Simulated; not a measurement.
What PBE and HSE06 cost for ZnSn7O15

The system is a supercell of composition ZnSn7O15. A run at the HSE06 level (23 atoms, 1×1×1 shifted k mesh) finished in 9.8 s, on 8 threads of an Intel Xeon 6975P-C (Granite Rapids), building on an earlier run.

Cell: 23 atoms, edges of 6.827, 6.827 and 6.476 Å, angles of 90°, 13.12 Å³ per atom. Single points with forces, computed with an electronic-structure code. Settings: a 1×1×1 shifted k mesh; no spin polarisation. Hardware for each run: 8 threads of an Intel Xeon 6975P-C (Granite Rapids).

Method  Basis                         Gap (eV)  Largest force (eV/Å)  Wall time  Notes
PBE     PAW (an earlier set), 550 eV  1.74      0.009                 1.3 s
r²SCAN  PAW (an earlier set), 500 eV  2.09      0.299                 1.6 s
HSE06   PAW (an earlier set), 420 eV  3.20      0.663                 9.8 s      started from an earlier run; also populations and analysis of states

No ratio to PBE is drawn for r²SCAN or HSE06, since the runs differ in settings.

The HSE06 run was launched with:
    dft run input.yaml --threads 8 --pin off --max-ram 18841MiB --backend cpu --events-out ev --progress --plain --runs-dir out

Times are wall-clock times, each measured once on a shared host, where other jobs can slow it. The program was a development build of December 2026, and later builds may differ in speed. Gaps lie between the cell's highest filled and lowest empty level on the k mesh. The 1×1×1 mesh is coarse, and a denser one would cost more. The results hold for the settings shown, and need not be converged.
